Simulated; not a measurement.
# How long does CCSD(T) take for C5H4F3N?

C5H4F3N (SMILES FC(F)(F)n1cccc1) has 13 atoms, and is taken here as neutral and with spin multiplicity 1. A run at the CCSD(T)/def2-SVP level (146 basis functions) finished in 4.7 min, on 2 threads of an AMD EPYC (Zen 3). Every run below took under five minutes.

Neighbour distances: C–F 1.33 Å, C–N 1.38 to 1.41 Å, C–C 1.37 to 1.43 Å, C–H 1.09 Å. Single points, computed with an electronic-structure code. Hardware for each run: 2 threads of an AMD EPYC (Zen 3).
- MP2 (def2-TZVPP, 335 functions; 9 frozen orbitals): 1.7 min; energy −546.38190 hartree, correlation energy −1.72856 hartree
- CCSD(T) (def2-SVP, 146 functions; 9 frozen orbitals): 4.7 min; energy −545.44742 hartree, correlation energy −1.43857 hartree

No cost ratio is given, since the runs differ in settings.

Another geometry was used too. Neighbour distances: C–F 1.33 to 1.35 Å, C–N 1.38 to 1.39 Å, C–C 1.36 to 1.42 Å, C–H 1.07 Å. Single point, run with an electronic-structure code. Settings: def2-SVP (146 functions); no search from other starts. r²SCAN-D4 took 12 s on 2 threads of an AMD EPYC (Zen 3). Result: energy −546.54475 hartree, HOMO–LUMO gap 5.27 eV.

The CCSD(T)/def2-SVP run was launched with `dft run input.yaml --threads 2 --pin off --max-ram 5220MiB --events-out events.jsonl --progress --plain --runs-dir runs`.

Times are wall-clock times, each measured once on a host shared with other jobs, which makes it rough. The program was a development build of December 2026, and later builds may differ in speed. Unless noted, its times include a search for a lower state from other starts. Results belong to these settings; their convergence is not shown here.
